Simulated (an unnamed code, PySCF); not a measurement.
# C4H4: results and run times by method

C4H4 (SMILES C1=CC=C1) has 8 atoms, and is taken here as neutral and with spin multiplicity 1. An NMR calculation at the ωB97X-D/pcSseg-2 level (200 basis functions) finished in PySCF.

Neighbour distances: C–C 1.33 to 1.55 Å, C–H 1.07 Å. Single points, computed with the unnamed code. Hardware for each run: 1 thread of an AMD EPYC (Zen 3).
- r²SCAN-D4 (def2-SVP, 76 functions; no search from other starts): 3.3 s; energy −154.46016 hartree
- HF (STO-3G, 24 functions): 0.51 s; energy −151.74679 hartree

No cost ratio is given, since the runs differ in settings.

Another geometry was used too. Neighbour distances: C–C 1.34 to 1.57 Å, C–H 1.09 Å. NMR calculation, run with PySCF 2.14.0 (with in-house routines). Settings: pcSseg-2 (200 functions); density fitting; ωB97X-D. Result: mean C shielding 32.2 ppm, mean H shielding 25.49 ppm, HOMO–LUMO gap 7.58 eV.

The r²SCAN-D4/def2-SVP run was launched with `dft run input.yaml --threads 1 --pin off --max-ram 2610MiB --events-out events.jsonl --progress --plain --runs-dir runs`.

Times are wall-clock times, each measured once on a shared host, where other jobs can slow it. The times of the unnamed code are those of a development build of December 2026. Unless noted, its times include a search for a lower state from other starts. Results belong to these settings; their convergence is not shown here.
